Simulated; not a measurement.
# How long does r²SCAN take for CaAlBrCl3?

The system is a crystal of composition CaAlBrCl3. A run at the r²SCAN level (6 atoms, 12×12×4 k mesh) needed 88 s, on 1 thread of an Arm Neoverse V1. Every run below took under five minutes.

Cell: 6 atoms, space group P3m1, edges of 4.033, 4.033 and 13.478 Å, angles of 90°, 90° and 120°, 31.65 Å³ per atom. Single points with forces and stress, computed with an electronic-structure code. Settings: a 12×12×4 k mesh; no spin polarisation. Each one ran with 1 thread of an Arm Neoverse V1.

| Method | Basis | Gap (eV) | Pressure (GPa) | Largest force (eV/Å) | Wall time | Notes |
| --- | --- | --- | --- | --- | --- | --- |
| PBE | PAW, 420 eV | none | 0.0 | 0.002 | 3.2 min | also bands on a path, DOS, Bader charges, populations and fields on a grid |
| r²SCAN | PAW, 500 eV | none | −0.7 | 0.061 | 88 s |  |

No ratio is drawn from the two times, since the runs differ in settings.

The r²SCAN run was launched with `dft run input.yaml --threads 1 --pin off --max-ram 2560MiB --backend cpu --events-out ev --progress --plain --runs-dir out`.

Each time is the wall time of a single run on a host shared with other jobs, which makes it rough. The times of the program are those of a development build of December 2026. Results belong to these settings; their convergence is not shown here.
